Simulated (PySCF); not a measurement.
The cost of calculations on C5H13PSi

C5H13PSi (SMILES C=C(C)P([SiH3])CC) has 20 atoms, and is taken here as neutral and with spin multiplicity 1. An NMR calculation at the PBE0/pcSseg-1 level (198 basis functions) took 63 s in PySCF, on 1 thread of an Intel Xeon Platinum 8259CL (Cascade Lake). Every run below took under five minutes.

Neighbour distances include: Si–P 2.24 Å, C–P 1.82 to 1.86 Å, C–C 1.33 to 1.52 Å, Si–H 1.46 to 1.47 Å. NMR calculations, run with PySCF 2.14.0 (with in-house routines). Settings: density fitting. Each one ran with 1 thread of an Intel Xeon Platinum 8259CL (Cascade Lake).

Method  Basis                     Mean C shielding (ppm)  Mean H shielding (ppm)  HOMO–LUMO gap (eV)  Wall time  Notes
OLYP    def2-SVP (171 functions)  131.8                   29.14                   4.47                48 s
PBE0    pcSseg-1 (198 functions)  121.0                   28.93                   6.33                63 s       also field gradients and fields on a grid

No cost ratio is given, since the runs differ in settings.

Each time is the wall time of a single run on a host shared with other jobs, which makes it rough. Results belong to these settings; their convergence is not shown here.
